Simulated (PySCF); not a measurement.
# The cost of calculations on C2H6La

C2H6La has 9 atoms, and is taken here with a charge of +1 and with spin multiplicity 1. A run at the TPSSh level (90 basis functions) needed 8.3 s in PySCF, on 2 threads of an Intel Xeon Platinum 8375C (Ice Lake), building on an earlier run. Every run below took under ten seconds.

Neighbour distances: La–C 2.39 Å, La–H 2.97 Å, C–H 1.11 Å. Single points with forces, run with PySCF 2.14.0. Settings: La def2-SVP with ECP46, C def2-SVP, H def2-SVP (90 functions); density fitting; started from an earlier run. Hardware for each run: 2 threads of an Intel Xeon Platinum 8375C (Ice Lake).
- revPBE: 6.7 s; energy −111.10913 hartree, HOMO–LUMO gap 2.61 eV
- TPSSh: 8.3 s; energy −111.10285 hartree, HOMO–LUMO gap 3.51 eV

No cost ratio is given, because of a start from an earlier run.

The TPSSh run was launched with `OMP_NUM_THREADS=2 python run.py`.

Times are wall-clock times, each measured once on a shared host, where other jobs can slow it. Results belong to these settings; their convergence is not shown here.
